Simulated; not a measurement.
# How long does CCSDT(Q) take for BGeNH?

BGeNH has 4 atoms, and is taken here as neutral and with spin multiplicity 2. A run at the CCSDT(Q)/cc-pVDZ level (60 basis functions) finished in 95 s, on 1 thread of an Arm Neoverse V1. Every run below took under five minutes.

Neighbour distances: Ge–N 1.83 Å, B–N 1.26 Å, Ge–H 1.60 Å. Single points, computed with an electronic-structure code. Settings: cc-pVDZ (60 functions). Each run used 1 thread of an Arm Neoverse V1.

| Method | Energy (hartree) | Correlation energy (hartree) | Dipole (D) | Wall time | Notes |
| --- | --- | --- | --- | --- | --- |
| PBE | −2156.66368 | – | – | 4.2 s | unrestricted |
| r²SCAN | −2157.02485 | – | 0.36 | 11 s | unrestricted; also forces |
| HF | −2154.98393 | – | – | 6.0 s | unrestricted |
| B3LYP | −2157.13351 | – | – | 3.4 s | unrestricted |
| HSE06 | −2156.71477 | – | – | 3.8 s | unrestricted |
| r²SCANh | −2157.01216 | – | – | 8.0 s | unrestricted |
| B2PLYP | −2156.58768 | – | – | 8.5 s | 16 frozen orbitals; unrestricted |
| RPA@PBE | −2155.43551 | −0.49167 | – | 5.5 s | 16 frozen orbitals; unrestricted |
| MRCISD+Q(9,9) | −2155.30826 | – | – | 35 s | frozen core; restricted open-shell |
| CCSD(T) | −2155.30907 | −0.32967 | – | 24 s | 16 frozen orbitals; restricted open-shell; also forces |
| CCSDT(Q) | −2155.31125 | −0.33184 | – | 95 s | 16 frozen orbitals; restricted open-shell |

No ratio to PBE is drawn for the higher levels, because of different settings or searches for a lower state. CCSDT(Q) lies 2.18 millihartree below CCSD(T).

Another geometry was used too. Neighbour distances: Ge–N 1.88 Å, B–N 1.21 Å, Ge–H 1.60 Å. The geometry need not be a minimum. Single points, run with an electronic-structure code. Settings: cc-pVDZ (60 functions); unrestricted. Hardware for each run: 1 thread of an Arm Neoverse V1.

| Method | Energy (hartree) | Correlation energy (hartree) | Wall time | Notes |
| --- | --- | --- | --- | --- |
| PBE | −2156.65709 | – | 2.7 s |  |
| MP2 | −2155.28157 | −0.30141 | 7.5 s | 11 frozen orbitals; also forces |

No cost ratio is given, since the runs differ in settings.

The CCSDT(Q) run was launched with `dft run in.yaml --threads 1 --pin off --events-out ev --progress --plain --max-ram 2393MiB`.

Each time is the wall time of a single run on a shared host, where other jobs can slow it. The program was a development build of December 2026, and later builds may differ in speed. Unless noted, its times include a search for a lower state from other starts. The results hold for the settings shown, and need not be converged.
